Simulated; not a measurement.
# The cost of calculations on CHGeO2

CHGeO2 (SMILES [O-][CH]1[O][Ge]1) has 5 atoms, and is taken here with a charge of −1 and with spin multiplicity 1. A run at the r²SCAN-D4/def2-SVPD level (112 basis functions) finished in 0.64 s, on 2 threads of an AMD EPYC 9B45 (Zen 5). Every run below took under ten seconds.

Neighbour distances: Ge–O 1.81 Å, Ge–C 1.98 Å, C–O 1.28 to 1.42 Å, C–H 1.12 Å. Single points, computed with an electronic-structure code. Each run used 2 threads of an AMD EPYC 9B45 (Zen 5).

| Method | Basis | Energy (hartree) | Wall time | Notes |
| --- | --- | --- | --- | --- |
| r²SCAN-D4 | def2-SVPD (112 functions) | −2265.66005 | 0.64 s | no search from other starts |
| HF | STO-3G (34 functions) | −2237.13993 | 0.10 s |  |

No cost ratio is given, since the runs differ in settings.

The r²SCAN-D4/def2-SVPD run was launched with `dft run input.yaml --threads 2 --pin off --max-ram 4350MiB --events-out events.jsonl --progress --plain --runs-dir runs`.

Times are wall-clock times, each measured once on a host shared with other jobs, which makes it rough. The times of the program are those of a development build of December 2026. Unless noted, its times include a search for a lower state from other starts. The results hold for the settings shown, and need not be converged.
